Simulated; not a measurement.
# NaH2 at 10 levels of theory: results, times and hardware

NaH2 has 3 atoms, and is taken here with a charge of −1 and with spin multiplicity 3, which need not be its ground state. A run at the full CI/aug-cc-pVDZ level (45 basis functions) took 7.0 s, on one NVIDIA H100 GPU and 1 thread of an AMD EPYC 7R13 (Zen 3). Every run below took under five minutes.

Neighbour distances: Na–H 2.07 Å. Single points, computed with an electronic-structure code. Settings: aug-cc-pVTZ (96 functions); unrestricted. Each one ran with 1 thread of an AMD EPYC 7B13 (Zen 3).

| Method | Energy (hartree) | Correlation energy (hartree) | Wall time | Notes |
| --- | --- | --- | --- | --- |
| LDA | −162.49089 | – | 7.0 s |  |
| PBE | −163.24954 | – | 27 s |  |
| r²SCAN | −163.33387 | – | 38 s |  |
| HF | −162.88283 | – | 2.8 s |  |
| B3LYP | −163.38898 | – | 25 s |  |
| PBE0 | −163.25624 | – | 17 s |  |
| ωB97M-V | −163.31718 | – | 93 s |  |
| B2PLYP | −163.23163 | – | 60 s | 5 frozen orbitals |
| RPA@PBE | −163.00720 | −0.15348 | 73 s | 5 frozen orbitals |

No ratio to PBE is drawn for the higher levels, because of searches for a lower state. The highest filled level lies above zero in at least one run, where the extra charge is then held only by the finite basis.

Another geometry was used too. Neighbour distances: Na–H 2.07 Å. No bond of normal length joins NaH and H, which come within 4.48 Å. The geometry need not be a minimum. Single point, computed with an electronic-structure code. Settings: aug-cc-pVDZ (45 functions); restricted open-shell. full CI (5 frozen orbitals) took 7.0 s on one NVIDIA H100 GPU and 1 thread of an AMD EPYC 7R13 (Zen 3). Result: energy −162.92633 hartree.

The full CI/aug-cc-pVDZ run was launched with `dft run in.yaml --threads 1 --pin off --events-out ev --progress --plain --max-ram 24576MiB --backend cuda --devices 0, --max-vram 18GiB`.

Each time is the wall time of a single run on a host shared with other jobs, which makes it rough. Other jobs may have used the GPU too. The program was a development build of December 2026, and later builds may differ in speed. Unless noted, its times include a search for a lower state from other starts. The results hold for the settings shown, and need not be converged.
